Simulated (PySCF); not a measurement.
# C8H5F3O at 2 levels of theory: results, times and hardware

C8H5F3O has 17 atoms, and is taken here with a charge of −1 and with spin multiplicity 2. A run at the ωB97X-D3(BJ)/ma-def2-SVP level (241 basis functions) took 54 s in PySCF, on 1 thread of an Arm Neoverse V1. Every run below took under five minutes.

Neighbour distances: C–F 1.34 Å, C–O 1.21 Å, C–C 1.39 to 1.51 Å, C–H 1.09 to 1.12 Å. Single points, run with PySCF 2.14.0 (with in-house routines). Settings: ma-def2-SVP (241 functions); unrestricted; density fitting. Each one ran with 1 thread of an Arm Neoverse V1.
- TPSS-D3(BJ): 2.0 min; energy −682.27798 hartree
- ωB97X-D3(BJ): 54 s; energy −682.33970 hartree

No cost ratio is given, since the runs differ in settings. The highest filled level lies above zero in at least one run, where the extra charge is then held only by the finite basis.

Each time is the wall time of a single run on a shared host, where other jobs can slow it. The results hold for the settings shown, and need not be converged.
